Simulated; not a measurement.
How long does PBE0 take for C3H5BF2O?

C3H5BF2O (SMILES C=CCOB(F)F) has 12 atoms, and is taken here as neutral and with spin multiplicity 3, which need not be its ground state. A run at the PBE0/def2-SVPD level (189 basis functions) finished in 8.7 s, on 2 threads of an Intel Xeon at 2.7 GHz. Every run below took under ten seconds.

Neighbour distances include: C–O 1.43 Å, B–F 1.32 to 1.33 Å, B–O 1.34 Å, C–C 1.34 to 1.50 Å. Single point, computed with an electronic-structure code. Settings: def2-SVPD (189 functions); unrestricted. PBE0 took 8.7 s on 2 threads of an Intel Xeon at 2.7 GHz. Result: energy −416.34038 hartree.

Another geometry was used too. Neighbour distances include: C–O 1.43 Å, B–F 1.32 to 1.33 Å, B–O 1.32 Å, C–C 1.32 to 1.50 Å. Single point, computed with an electronic-structure code. Settings: def2-SVP (123 functions); unrestricted; no search from other starts. r²SCAN-D4 took 4.5 s on 2 threads of an Intel Xeon at 2.7 GHz. Result: energy −416.54680 hartree.

The PBE0/def2-SVPD run was launched with:
    dft run input.yaml --threads 2 --pin off --max-ram 4350MiB --events-out events.jsonl --progress --plain --runs-dir runs

Times are wall-clock times, each measured once on a shared host, where other jobs can slow it. The program was a development build of December 2026, and later builds may differ in speed. Unless noted, its times include a search for a lower state from other starts. Results belong to these settings; their convergence is not shown here.
